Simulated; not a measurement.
The cost of calculations on Cu2SiTe3

The system is a crystal of composition Cu2SiTe3. A relaxation of cell and atoms at the r²SCAN+rVV10 level (6 atoms, 8×8×8 k mesh) finished in 3.5 min, on 2 threads of an Intel Xeon Platinum 8488C (Sapphire Rapids).

Starting cell: 6 atoms, space group Immm, edges of 6.712 Å, angles of 146.2°, 132.2° and 59.8°, 20.60 Å³ per atom. Relaxation of cell and atoms, computed with an electronic-structure code. Settings: plane waves to 500 eV with PAW; an 8×8×8 k mesh; no spin polarisation. r²SCAN+rVV10 took 3.5 min on 2 threads of an Intel Xeon Platinum 8488C (Sapphire Rapids). Result: relaxed volume 21.09 Å³/atom, no gap.

Starting cell: 6 atoms, space group Immm, edges of 7.281 Å, angles of 146.7°, 132.1° and 59.5°, 25.95 Å³ per atom. Relaxation of cell and atoms, run with an electronic-structure code. Further output: fields on a grid. Settings: plane waves to 420 eV with PAW; a 6×6×6 k mesh; no spin polarisation. PBEsol took 80 s on 2 threads of an Intel Xeon Platinum 8488C (Sapphire Rapids). Result: relaxed volume 20.60 Å³/atom, no gap.

The r²SCAN+rVV10 run was launched with:
    dft run input.yaml --threads 2 --pin off --max-ram 2211MiB --backend cpu --events-out ev --progress --plain --runs-dir out

Times are wall-clock times, each measured once on a host shared with other jobs, which makes it rough. The times of the program are those of a development build of December 2026. Results belong to these settings; their convergence is not shown here.
